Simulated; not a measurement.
Mo2S4: results and run times by method

Mo2S4 has 6 atoms, and is taken here as neutral and with spin multiplicity 1. A run at the CCSD(T)/def2-SVP level (134 basis functions) needed 41 s, on 4 threads of an Arm Neoverse V1, building on an earlier run. Every run below took under a minute.

Neighbour distances: Mo–Mo 2.41 Å, Mo–S 2.10 to 2.11 Å. Single points, computed with an electronic-structure code. Settings: no search from other starts; core potential; started from an earlier run. Each run used 4 threads of an Arm Neoverse V1.

Method        Basis                      Energy (hartree)  Correlation energy (hartree)  HOMO–LUMO gap (eV)  Wall time  Notes
PBE-D4        def2-TZVP (228 functions)  −1728.82865       –                             1.04                4.7 s      also forces
r²SCAN-D4     def2-TZVP (228 functions)  −1729.37629       –                             1.24                12 s
CAM-B3LYP-D4  def2-TZVP (228 functions)  −1729.28541       –                             4.65                11 s
PBE0-D4       def2-TZVP (228 functions)  −1728.80607       –                             2.59                12 s
PBE-QIDH      def2-TZVP (228 functions)  −1728.28587       –                             –                   15 s       20 frozen orbitals
CCSD(T)       def2-SVP (134 functions)   −1726.02786       −1.41101                      –                   41 s       20 frozen orbitals

No ratio to PBE-D4/def2-TZVP is drawn for the higher levels, since the runs differ in settings. The T1 diagnostic reaches 0.054, so coupled cluster is less dependable here than usual.

The CCSD(T)/def2-SVP run was launched with:
    dft run in.yaml --threads 4 --pin off --events-out ev --progress --plain --max-ram 4787MiB

Each time is the wall time of a single run on a host shared with other jobs, which makes it rough. The program was a development build of December 2026, and later builds may differ in speed. Results belong to these settings; their convergence is not shown here.
